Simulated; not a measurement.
# The cost of calculations on C3H9OSi

C3H9OSi (SMILES CC(C)[SiH]O) has 14 atoms, and is taken here as neutral and with spin multiplicity 2. A run at the CCSD(T)/def2-SVP level (119 basis functions) took 62 s, on 2 threads of an Arm Neoverse V1. Every run below took under five minutes.

Neighbour distances include: Si–O 1.68 Å, Si–C 1.90 Å, C–C 1.54 Å, Si–H 1.51 Å. Single points, computed with an electronic-structure code. Settings: unrestricted. Each one ran with 2 threads of an Arm Neoverse V1.

| Method | Basis | Energy (hartree) | Correlation energy (hartree) | Wall time | Notes |
| --- | --- | --- | --- | --- | --- |
| MP2 | def2-TZVPP (292 functions) | −483.61588 | −0.87708 | 14 s | 9 frozen orbitals |
| CCSD(T) | def2-SVP (119 functions) | −483.19329 | −0.78719 | 62 s | 9 frozen orbitals |

No ratio is drawn from the two times, since the runs differ in settings.

Another geometry was used too. Neighbour distances include: Si–O 1.64 Å, Si–C 1.92 Å, C–C 1.53 Å, Si–H 1.46 Å. Single point, run with an electronic-structure code. Settings: def2-SVP (119 functions); unrestricted; no search from other starts. r²SCAN-D4 took 4.8 s on 2 threads of an Arm Neoverse V1. Result: energy −484.06637 hartree.

The CCSD(T)/def2-SVP run was launched with `dft run input.yaml --threads 2 --pin off --max-ram 4350MiB --events-out events.jsonl --progress --plain --runs-dir runs`.

Each time is the wall time of a single run on a host shared with other jobs, which makes it rough. The times of the program are those of a development build of December 2026. Unless noted, its times include a search for a lower state from other starts. The results hold for the settings shown, and need not be converged.
